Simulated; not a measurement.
C2H6BBrO: results and run times by method

C2H6BBrO has 11 atoms, and is taken here as neutral and with spin multiplicity 1. A run at the CCSD(T)/def2-TZVPP level (256 basis functions) needed 65 s, on 4 threads of an Intel Xeon 6975P-C (Granite Rapids). Every run below took under five minutes.

Neighbour distances include: C–Br 2.45 Å, B–Br 2.13 Å, C–O 1.31 Å, C–C 1.48 Å. Single points, computed with an electronic-structure code. Each one ran with 4 threads of an Intel Xeon 6975P-C (Granite Rapids).

Method     Basis                       Energy (hartree)  Correlation energy (hartree)  HOMO–LUMO gap (eV)  Dipole (D)  Wall time  Notes
LDA        def2-TZVPP (256 functions)  −2748.99320       –                             3.18                –           0.80 s
BLYP-D4    def2-TZVPP (256 functions)  −2754.09441       –                             3.27                –           1.2 s
B97M-V     def2-TZVPP (256 functions)  −2753.64835       –                             3.90                –           4.9 s
r²SCAN-D4  def2-TZVPP (256 functions)  −2754.00732       –                             3.77                5.22        2.6 s      also forces
BHLYP-D4   def2-TZVPP (256 functions)  −2754.01841       –                             7.71                –           1.9 s
HSE06-D4   def2-TZVPP (256 functions)  −2753.61111       –                             4.72                –           2.1 s
PBE0-D4    def2-TZVPP (256 functions)  −2753.61713       –                             5.49                –           1.8 s
PBE-QIDH   def2-TZVPP (256 functions)  −2753.27311       –                             –                   –           3.7 s      13 frozen orbitals
MP2        def2-QZVPP (497 functions)  −2752.64307       −1.33132                      –                   –           16 s       13 frozen orbitals
RPA@PBE    def2-TZVPP (256 functions)  −2752.74096       −1.55114                      –                   –           3.9 s      13 frozen orbitals
CCSD(T)    def2-TZVPP (256 functions)  −2752.29592       −1.04178                      –                   –           65 s       13 frozen orbitals

At the same numerical settings on the same kind of machine, PBE-QIDH/def2-TZVPP took about 3.0 times as long as BLYP-D4/def2-TZVPP, RPA@PBE/def2-TZVPP about 3.1 times and CCSD(T)/def2-TZVPP about 52 times. No ratio to BLYP-D4/def2-TZVPP is drawn for r²SCAN-D4/def2-TZVPP or MP2/def2-QZVPP, since the runs differ in settings.

The CCSD(T)/def2-TZVPP run was launched with:
    dft run in.yaml --threads 4 --pin off --events-out ev --progress --plain --max-ram 10444MiB

Times are wall-clock times, each measured once on a host shared with other jobs, which makes it rough. The program was a development build of December 2026, and later builds may differ in speed. Unless noted, its times include a search for a lower state from other starts. Results belong to these settings; their convergence is not shown here.
